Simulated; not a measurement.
# Timings for C2H4AlI: BLYP, CCSD(T) and more

C2H4AlI (SMILES [I][Al]1[CH2][CH2]1) has 8 atoms, and is taken here as neutral and with spin multiplicity 1. A run at the CCSD(T)/def2-TZVPP level (210 basis functions) took 2.1 min, on 2 threads of an Arm Neoverse V2.

Neighbour distances: Al–I 2.45 Å, Al–C 1.89 Å, C–C 1.60 Å, C–H 1.09 Å. Single points, run with an electronic-structure code. Settings: core potential. Hardware for each run: 2 threads of an Arm Neoverse V2.

| Method | Basis | Energy (hartree) | Correlation energy (hartree) | HOMO–LUMO gap (eV) | Dipole (D) | Wall time | Notes |
| --- | --- | --- | --- | --- | --- | --- | --- |
| BLYP-D4 | def2-TZVPP (210 functions) | −618.70893 | – | 2.90 | – | 2.4 s |  |
| revPBE-D4 | def2-TZVPP (210 functions) | −618.77427 | – | 2.99 | – | 2.4 s |  |
| B97M-V | def2-TZVPP (210 functions) | −618.72130 | – | 3.37 | – | 13 s |  |
| r²SCAN-D4 | def2-TZVPP (210 functions) | −618.83529 | – | 3.44 | 0.06 | 5.5 s | also forces |
| CAM-B3LYP-D4 | def2-TZVPP (210 functions) | −618.75558 | – | 7.11 | – | 3.8 s |  |
| HSE06-D4 | def2-TZVPP (210 functions) | −618.58758 | – | 4.08 | – | 3.7 s |  |
| PBE0-D4 | def2-TZVPP (210 functions) | −618.60013 | – | 4.84 | – | 3.7 s |  |
| B2PLYP | def2-TZVPP (210 functions) | −618.43337 | – | – | – | 6.5 s | 11 frozen orbitals |
| MP2 | def2-QZVPP (386 functions) | −617.79267 | −1.10654 | – | – | 19 s | 11 frozen orbitals |
| RPA@PBE | def2-TZVPP (210 functions) | −617.94580 | −1.31215 | – | – | 7.5 s | 11 frozen orbitals |
| CCSD(T) | def2-TZVPP (210 functions) | −617.60938 | −0.93442 | – | – | 2.1 min | 11 frozen orbitals |

At the same numerical settings on the same kind of machine, B2PLYP/def2-TZVPP took about 2.8 times as long as BLYP-D4/def2-TZVPP, RPA@PBE/def2-TZVPP about 3.2 times and CCSD(T)/def2-TZVPP about 53 times. No ratio to BLYP-D4/def2-TZVPP is drawn for r²SCAN-D4/def2-TZVPP or MP2/def2-QZVPP, since the runs differ in settings.

The CCSD(T)/def2-TZVPP run was launched with `dft run in.yaml --threads 2 --pin off --events-out ev --progress --plain --max-ram 4352MiB`.

Times are wall-clock times, each measured once on a host shared with other jobs, which makes it rough. The program was a development build of December 2026, and later builds may differ in speed. Unless noted, its times include a search for a lower state from other starts. The results hold for the settings shown, and need not be converged.
